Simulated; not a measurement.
# The cost of calculations on CGaS

CGaS has 3 atoms, and is taken here as neutral and with spin multiplicity 6, which need not be its ground state. A run at the CCSDT(Q)/cc-pVDZ level (59 basis functions) finished in 47 s, on 1 thread of an Intel Xeon Platinum 8488C (Sapphire Rapids). Every run below took under a minute.

Neighbour distances: Ga–S 2.40 Å, Ga–C 1.87 Å, C–S 1.73 Å. Single points, computed with an electronic-structure code. Settings: cc-pVDZ (59 functions). Each run used 1 thread of an Intel Xeon Platinum 8488C (Sapphire Rapids).

| Method | Energy (hartree) | Correlation energy (hartree) | Dipole (D) | Wall time | Notes |
| --- | --- | --- | --- | --- | --- |
| LDA | −2356.03005 | – | – | 3.5 s | unrestricted |
| PBE | −2360.28466 | – | – | 7.0 s | unrestricted |
| r²SCAN | −2360.74520 | – | 0.62 | 16 s | unrestricted; also forces |
| HF | −2358.37027 | – | – | 3.5 s | unrestricted |
| B3LYP | −2360.85216 | – | – | 8.0 s | unrestricted |
| BHLYP | −2360.74560 | – | – | 3.5 s | unrestricted |
| ωB97M-V | −2360.65303 | – | 0.62 | 13 s | unrestricted; also forces |
| B2PLYP | −2360.19795 | – | – | 5.5 s | 20 frozen orbitals; unrestricted |
| MP2 | −2358.59921 | −0.24086 | – | 11 s | 15 frozen orbitals; restricted open-shell; also forces |
| RPA@PBE | −2358.74158 | −0.41230 | – | 13 s | 20 frozen orbitals; unrestricted |
| CCSD(T) | −2358.63152 | −0.26125 | – | 20 s | 20 frozen orbitals; unrestricted; also forces |
| CCSDT(Q) | −2358.63380 | −0.26351 | – | 47 s | 20 frozen orbitals; unrestricted |

No ratio to PBE is drawn for the higher levels, because of different settings or searches for a lower state. CCSDT(Q) lies 2.28 millihartree below CCSD(T).

The CCSDT(Q) run was launched with `dft run in.yaml --threads 1 --pin off --events-out ev --progress --plain --max-ram 2393MiB`.

Times are wall-clock times, each measured once on a host shared with other jobs, which makes it rough. The times of the program are those of a development build of December 2026. Unless noted, its times include a search for a lower state from other starts. Results belong to these settings; their convergence is not shown here.
